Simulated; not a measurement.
# C28H12MnN5: results and run times by method

C28H12MnN5 has 46 atoms, and is taken here with a charge of −1 and with spin multiplicity 2. A run at the PBE0-D4/def2-SVP level (553 basis functions) needed 20 s, on one NVIDIA H100 GPU and 2 threads of an AMD EPYC 7R13 (Zen 3). Every run below took under a minute.

Neighbour distances: Mn–N 1.48 to 2.03 Å, C–N 1.38 Å, C–C 1.22 to 1.44 Å, C–H 1.07 to 1.09 Å. Single points, computed with an electronic-structure code. Settings: def2-SVP (553 functions); unrestricted; no search from other starts; density fitting. Each one ran with one NVIDIA H100 GPU and 2 threads of an AMD EPYC 7R13 (Zen 3).

| Method | Energy (hartree) | Wall time | Notes |
| --- | --- | --- | --- |
| BLYP-D4 | −2497.52583 | 13 s | started from an earlier run |
| PBE-D4 | −2496.01086 | 9.1 s | started from an earlier run |
| r²SCAN-D4 | −2497.00516 | 12 s | started from an earlier run |
| HF | −2487.84660 | 15 s | started from an earlier run |
| CAM-B3LYP-D4 | −2497.08673 | 17 s | started from an earlier run |
| PBE0-D4 | −2495.99684 | 20 s |  |

No ratio to PBE-D4 is drawn for r²SCAN-D4, CAM-B3LYP-D4 or PBE0-D4, because of different settings or a start from an earlier run. ⟨S²⟩ of the unrestricted determinant reaches 4.23, against 0.75 for a pure spin state.

The PBE0-D4 run was launched with `dft run in.yaml --threads 2 --pin off --events-out ev --progress --plain --max-ram 22528MiB --backend cuda --devices 0, --max-vram 18GiB`.

Each time is the wall time of a single run on a host shared with other jobs, which makes it rough. Other jobs may have used the GPU too. The program was a development build of December 2026, and later builds may differ in speed. The results hold for the settings shown, and need not be converged.
